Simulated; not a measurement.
# Timings for B8N: PBE, CCSD(T) and more

B8N has 9 atoms, and is taken here with a charge of +1 and with spin multiplicity 1. A run at the CCSD(T)/def2-TZVPP level (279 basis functions) needed 13 min, on 4 threads of an Arm Neoverse V2, building on an earlier run.

Neighbour distances: B–N 1.34 to 1.65 Å, B–B 1.53 to 1.96 Å. Single points, computed with an electronic-structure code. Settings: no search from other starts; started from an earlier run. Hardware for each run: 4 threads of an Arm Neoverse V2.

| Method | Basis | Energy (hartree) | Correlation energy (hartree) | HOMO–LUMO gap (eV) | Wall time | Notes |
| --- | --- | --- | --- | --- | --- | --- |
| PBE-D4 | def2-TZVP (279 functions) | −252.79277 | – | 2.25 | 3.1 s | also forces |
| r²SCAN-D4 | def2-TZVP (279 functions) | −252.99444 | – | 2.51 | 5.0 s |  |
| CAM-B3LYP-D4 | def2-TZVP (279 functions) | −252.94312 | – | 5.67 | 4.5 s |  |
| PBE0-D4 | def2-TZVP (279 functions) | −252.80854 | – | 3.74 | 6.0 s |  |
| ωB97M-V | def2-TZVP (279 functions) | −253.04276 | – | 7.27 | 10 s |  |
| MP2 | def2-TZVP (279 functions) | −252.40466 | −0.94305 | – | 5.5 s | 9 frozen orbitals |
| CCSD(T) | def2-TZVPP (279 functions) | −252.47127 | −1.00965 | – | 13 min | 9 frozen orbitals |

No ratio to PBE-D4/def2-TZVP is drawn for the higher levels, since the runs differ in settings.

The CCSD(T)/def2-TZVPP run was launched with `dft run in.yaml --threads 4 --pin off --events-out ev --progress --plain --max-ram 4787MiB`.

Each time is the wall time of a single run on a shared host, where other jobs can slow it. The program was a development build of December 2026, and later builds may differ in speed. The results hold for the settings shown, and need not be converged.
